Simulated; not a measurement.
# Timings for Sn2H2: PBE, HSE06 and more

The system is a slab of composition Sn2H2. A run at the HSE06 level (4 atoms, 6×6×1 k mesh) finished in 5.6 min, on 4 threads of an Arm Neoverse V2.

Cell: 4 atoms, edges of 4.659, 4.659 and 32.367 Å, angles of 90°, 90° and 120°. Single points with forces, stress and bands on a path, run with an electronic-structure code. Settings: a 6×6×1 k mesh; no spin polarisation. Each one ran with 4 threads of an Arm Neoverse V2.

| Method | Basis | Gap (eV) | Largest force (eV/Å) | Wall time | Notes |
| --- | --- | --- | --- | --- | --- |
| PBE | PAW, 420 eV | 0.57 | 0.171 | 4.3 s |  |
| r²SCAN | PAW, 500 eV | 0.82 | 0.003 | 7.0 s |  |
| HSE06 | PAW, 420 eV | 1.14 | 0.021 | 5.6 min | also fields on a grid |
| PBE0 | PAW, 420 eV | 1.72 | 0.026 | 5.7 min | also fields on a grid |
| r²SCANh | PAW, 500 eV | 1.21 | 0.057 | 6.2 min |  |

On like hardware and at like settings, r²SCANh took about 53 times as long as r²SCAN. No ratio to r²SCAN is drawn for HSE06 or PBE0, since the runs differ in settings. From PBE to HSE06 the gap goes from 0.57 to 1.14 eV.

The starting cell is the same as above. Relaxation of the atoms and part of the cell, computed with an electronic-structure code. Settings: plane waves to 420 eV with PAW; a 6×6×1 k mesh; no spin polarisation. HSE06 took 9.4 min on 4 threads of an Arm Neoverse V2. Result: gap 1.16 eV.

Another structure of this composition, at the start: 4 atoms, edges of 4.713, 4.713 and 32.367 Å, angles of 90°, 90° and 120°. Relaxations of the atoms and part of the cell, run with an electronic-structure code. Settings: a 6×6×1 k mesh; no spin polarisation. Each one ran with 4 threads of an Arm Neoverse V2.

| Method | Basis | Gap (eV) | Wall time | Notes |
| --- | --- | --- | --- | --- |
| LDA | PAW, 420 eV | 0.63 | 9.0 s | also fields on a grid |
| r²SCAN | PAW, 500 eV | 0.82 | 30 s |  |

No cost ratio is given, since the runs differ in settings.

The HSE06 (single point) run was launched with `dft run input.yaml --threads 4 --pin off --max-ram 5529MiB --backend cpu --events-out ev --progress --plain --runs-dir out`.

Times are wall-clock times, each measured once on a shared host, where other jobs can slow it. The program was a development build of December 2026, and later builds may differ in speed. Gaps lie between the cell's highest filled and lowest empty level on the k mesh. Results belong to these settings; their convergence is not shown here.
